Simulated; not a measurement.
# Timings for Ge3S4: PBE, PBE0 and more

Ge3S4 has 7 atoms, and is taken here with a charge of +1 and with spin multiplicity 2. A run at the PBE0-D4/def2-TZVP level (292 basis functions) needed 16 s, on 4 threads of an AMD EPYC 9R45 (Zen 5). Every run below took under a minute.

Neighbour distances: Ge–S 2.24 to 2.31 Å. Single points, computed with an electronic-structure code. Settings: def2-TZVP (292 functions); unrestricted; no search from other starts. Hardware for each run: 4 threads of an AMD EPYC 9R45 (Zen 5).
- PBE-D4 (started from an earlier run): 9.5 s; energy −7822.18251 hartree
- PBE0-D4: 16 s; energy −7822.43709 hartree
- r²SCAN0-D4 (started from an earlier run): 18 s; energy −7823.54065 hartree

No ratio to PBE-D4 is drawn for PBE0-D4 or r²SCAN0-D4, because of different settings or a start from an earlier run.

The PBE0-D4 run was launched with `dft run in.yaml --threads 4 --pin off --events-out ev --progress --plain --max-ram 4787MiB`.

Times are wall-clock times, each measured once on a shared host, where other jobs can slow it. The times of the program are those of a development build of December 2026. Results belong to these settings; their convergence is not shown here.
